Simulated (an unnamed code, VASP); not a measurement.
# How long does r²SCAN take for Rh2Sb?

The system is a crystal of composition Rh2Sb. A relaxation of cell and atoms at the r²SCAN+SOC level (3 atoms, 8×8×8 k mesh) needed 15 min in the unnamed code, on 2 threads of an Arm Neoverse V1, building on an earlier run.

Starting cell: 3 atoms, space group Fm-3m, edges of 4.156 Å, angles of 60°, 16.92 Å³ per atom. Relaxation of cell and atoms, computed with the unnamed code. Further output: DOS, Bader charges, populations and fields on a grid. Settings: plane waves to 500 eV with fully relativistic PAW; an 8×8×8 k mesh; noncollinear spin; started from an earlier run. r²SCAN+SOC took 15 min on 2 threads of an Arm Neoverse V1. Result: relaxed volume 17.97 Å³/atom, no gap.

Another cell: 3 atoms, space group Fm-3m, edges of 4.180 Å, angles of 60°, 17.21 Å³ per atom. Single point with populations, computed with VASP 6.6.1. Settings: plane waves to 520 eV with PAW (Rh_pv, Sb); an 8×8×8 k mesh; spin-polarised; PBE. Result: no gap, pressure 12.3 GPa.

The r²SCAN+SOC run was launched with `dft run input.yaml --threads 2 --pin off --max-ram 2560MiB --backend cpu --events-out ev --progress --plain --runs-dir out`.

Each time is the wall time of a single run on a host shared with other jobs, which makes it rough. The times of the unnamed code are those of a development build of December 2026. Some runs may not have reached the lowest state. The results hold for the settings shown, and need not be converged.
